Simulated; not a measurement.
# How long does B3LYP take for SnH3OCl2F?

SnH3OCl2F has 8 atoms, and is taken here as neutral and with spin multiplicity 1. A geometry optimisation at the B3LYP/def2-SVP level (105 basis functions) took 1.9 min, on 2 threads of an Arm Neoverse V1. Every run below took under five minutes.

Neighbour distances at the start include: Sn–Cl 2.30 to 2.32 Å, Sn–F 1.89 Å, Sn–O 1.95 Å, O–H 0.97 Å. No bond of normal length joins SnHOCl2F and H2, which come within 2.13 Å. Geometry optimisation, run with an electronic-structure code. Settings: def2-SVP (105 functions); core potential. CAM-B3LYP-D4 took 80 s on 4 threads of an Arm Neoverse V1. Result: energy −1311.19183 hartree, dipole 0.86 D.

Neighbour distances at the start include: Sn–Cl 2.33 to 2.34 Å, Sn–F 1.90 Å, Sn–O 1.97 Å, O–H 0.97 Å. No bond of normal length joins SnHOCl2F and H2, which come within 2.13 Å. Geometry optimisation, run with an electronic-structure code. Settings: def2-SVP (105 functions); core potential. B3LYP took 1.9 min on 2 threads of an Arm Neoverse V1. Result: energy −1311.32766 hartree, dipole 0.85 D.

The B3LYP run was launched with `dft run input.yaml --threads 2 --pin off --max-ram 3072MiB --backend cpu --events-out ev --progress --plain --runs-dir out`.

Each time is the wall time of a single run on a shared host, where other jobs can slow it. The program was a development build of December 2026, and later builds may differ in speed. Unless noted, its times include a search for a lower state from other starts. Results belong to these settings; their convergence is not shown here.
